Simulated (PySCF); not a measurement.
# C5H12OSi2: results and run times by method

C5H12OSi2 (SMILES CC(C)[SiH](O)C#C[SiH3]) has 20 atoms, and is taken here as neutral and with spin multiplicity 1. An NMR calculation at the PBE0/pcSseg-1 level (210 basis functions) finished in 64 s in PySCF, on 1 thread of an Intel Xeon at 2.7 GHz. Every run below took under five minutes.

Neighbour distances include: Si–O 1.67 Å, Si–C 1.83 to 1.88 Å, C–C 1.23 to 1.53 Å, Si–H 1.49 Å. NMR calculations, run with PySCF 2.14.0 (with in-house routines). Settings: pcSseg-1 (210 functions); density fitting. Hardware for each run: 1 thread of an Intel Xeon at 2.7 GHz.
- PBE0 (continuum solvent, dichloromethane): 64 s; mean C shielding 128.0 ppm, mean H shielding 29.07 ppm, HOMO–LUMO gap 6.97 eV
- mPW1PW91: 66 s; mean C shielding 127.2 ppm, mean H shielding 29.23 ppm, HOMO–LUMO gap 7.03 eV

No ratio is drawn from the two times, since the runs differ in settings.

Each time is the wall time of a single run on a host shared with other jobs, which makes it rough. Results belong to these settings; their convergence is not shown here.
